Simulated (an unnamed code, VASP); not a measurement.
# How long does HSE06 take for Si33C31?

The system is a supercell of composition Si33C31 with a charge of −2 per cell. A run at the HSE06 level (64 atoms, 1×1×1 shifted k mesh) finished in 1.7 min in the unnamed code, on 7 threads of an Arm Neoverse V2.

Cell: 64 atoms, edges of 8.714 Å, angles of 90°, 10.34 Å³ per atom. Single point with forces, populations and analysis of states, computed with the unnamed code. Settings: plane waves to 420 eV with PAW; a 1×1×1 shifted k mesh; no spin polarisation; symmetry off. HSE06 took 1.7 min on 7 threads of an Arm Neoverse V2. Result: largest force 0.120 eV/Å.

At one k point in this cell, the results of HSE06 may be off.

The cell is the same as above. Single point with forces, stress and fields on a grid, computed with VASP 6.6.1. Settings: plane waves to 520 eV with PAW (C, Si); a 1×1×1 shifted k mesh; no spin polarisation; symmetry off; PBEsol. Result: largest force 0.121 eV/Å.

The HSE06 run was launched with `dft run in.yaml --threads 7 --pin off --max-ram 13300MiB --runs-dir r --events-out ev --progress --plain`.

Each time is the wall time of a single run on a host shared with other jobs, which makes it rough. The unnamed code was a development build of December 2026, and later builds may differ in speed. The 1×1×1 mesh is coarse, and a denser one would cost more. Results belong to these settings; their convergence is not shown here.
